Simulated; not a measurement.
# How long does r²SCAN take for Zr15NbO32?

The system is a supercell of composition Zr15NbO32 with a charge of +1 per cell. A run at the r²SCAN level (48 atoms, 3×3×3 k mesh) took 3.1 min, on 4 threads of an Arm Neoverse V2.

Starting cell: 48 atoms, edges of 9.512, 8.548 and 9.512 Å, angles of 110.8°, 113.6° and 108.2°, 11.70 Å³ per atom. Relaxation of the atoms, computed with an electronic-structure code. Further output: populations, fields on a grid and field gradients. Settings: plane waves to 420 eV with PAW; a 3×4×3 k mesh; no spin polarisation. PBE took 4.8 min on 4 threads of an Intel Xeon 6975P-C (Granite Rapids). Result: gap 3.12 eV.

Another structure of this composition: 48 atoms, edges of 9.520, 8.554 and 9.520 Å, angles of 110.8°, 113.8° and 108.1°, 11.73 Å³ per atom. Single point with forces, stress, populations and field gradients, computed with an electronic-structure code. Settings: plane waves to 500 eV with PAW; a 3×3×3 k mesh; no spin polarisation. r²SCAN took 3.1 min on 4 threads of an Arm Neoverse V2. Result: gap 3.52 eV, largest force 0.136 eV/Å.

The r²SCAN run was launched with `dft run input.yaml --threads 4 --pin off --max-ram 8192MiB --backend cpu --events-out ev --progress --plain --runs-dir out`.

Each time is the wall time of a single run on a host shared with other jobs, which makes it rough. The times of the program are those of a development build of December 2026. Gaps lie between the cell's highest filled and lowest empty level on the k mesh. Results belong to these settings; their convergence is not shown here.
